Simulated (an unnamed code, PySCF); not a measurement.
C3H2ClN3 at 4 levels of theory: results, times and hardware

C3H2ClN3 (SMILES Clc1nccnn1) has 9 atoms, and is taken here as neutral and with spin multiplicity 1. A run at the CCSD(T)/def2-SVP level (112 basis functions) took 15 s in the unnamed code, on 2 threads of an AMD EPYC 7R43 (Zen 3).

Neighbour distances include: C–Cl 1.73 Å, N–N 1.32 Å, C–N 1.33 Å, C–C 1.40 Å. Single points, computed with the unnamed code. Each run used 2 threads of an AMD EPYC 7R43 (Zen 3).

Method   Basis                       Energy (hartree)  Correlation energy (hartree)  Wall time  Notes
MP2      def2-TZVPP (256 functions)  −738.90360        −1.23711                      9.6 s      11 frozen orbitals
CCSD(T)  def2-SVP (112 functions)    −738.24932        −1.06428                      15 s       11 frozen orbitals

No ratio is drawn from the two times, since the runs differ in settings.

Another geometry was used too. Neighbour distances include: C–Cl 1.70 Å, N–N 1.30 Å, C–N 1.32 to 1.33 Å, C–C 1.40 Å. NMR calculation with field gradients and a triplet excitation, run with PySCF 2.14.0 (with in-house routines). Settings: pcSseg-1 (136 functions); density fitting; PBE0. Result: mean C shielding 25.3 ppm, mean H shielding 22.71 ppm, HOMO–LUMO gap 4.85 eV.

Neighbour distances include: C–Cl 1.70 Å, N–N 1.30 Å, C–N 1.32 to 1.33 Å, C–C 1.40 Å. Single point, computed with the unnamed code. Settings: def2-SVP (112 functions); no search from other starts. r²SCAN-D4 took 2.3 s on 2 threads of an AMD EPYC 7R43 (Zen 3). Result: energy −739.38481 hartree.

The CCSD(T)/def2-SVP run was launched with:
    dft run input.yaml --threads 2 --pin off --max-ram 4350MiB --events-out events.jsonl --progress --plain --runs-dir runs

Times are wall-clock times, each measured once on a shared host, where other jobs can slow it. The times of the unnamed code are those of a development build of December 2026. Unless noted, its times include a search for a lower state from other starts. Results belong to these settings; their convergence is not shown here.
